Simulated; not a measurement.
# The cost of calculations on TiB6

TiB6 has 7 atoms, and is taken here as neutral and with spin multiplicity 5, which need not be its ground state. A run at the MP2/def2-TZVP level (231 basis functions) finished in 6.5 s, on 4 threads of an Arm Neoverse V2, building on an earlier run.

Neighbour distances: Ti–B 2.19 to 2.37 Å, B–B 1.56 to 1.81 Å. Single points, computed with an electronic-structure code. Settings: def2-TZVP (231 functions); unrestricted; no search from other starts; started from an earlier run. Each run used 4 threads of an Arm Neoverse V2.
- LDA: 2.6 s; energy −994.66763 hartree
- PBE-D4: 4.9 s; energy −997.89675 hartree
- r²SCAN-D4: 11 s; energy −998.22108 hartree
- PBE0-D4: 9.0 s; energy −997.92480 hartree
- B2PLYP (11 frozen orbitals): 12 s; energy −997.96905 hartree
- MP2 (11 frozen orbitals): 6.5 s; energy −997.11209 hartree, correlation energy −0.86099 hartree

No ratio to PBE-D4 is drawn for the higher levels, because of a start from an earlier run. ⟨S²⟩ of the unrestricted determinant reaches 6.20, against 6.00 for a pure spin state.

The MP2 run was launched with `dft run in.yaml --threads 4 --pin off --events-out ev --progress --plain --max-ram 4787MiB`.

Times are wall-clock times, each measured once on a shared host, where other jobs can slow it. The times of the program are those of a development build of December 2026. Results belong to these settings; their convergence is not shown here.
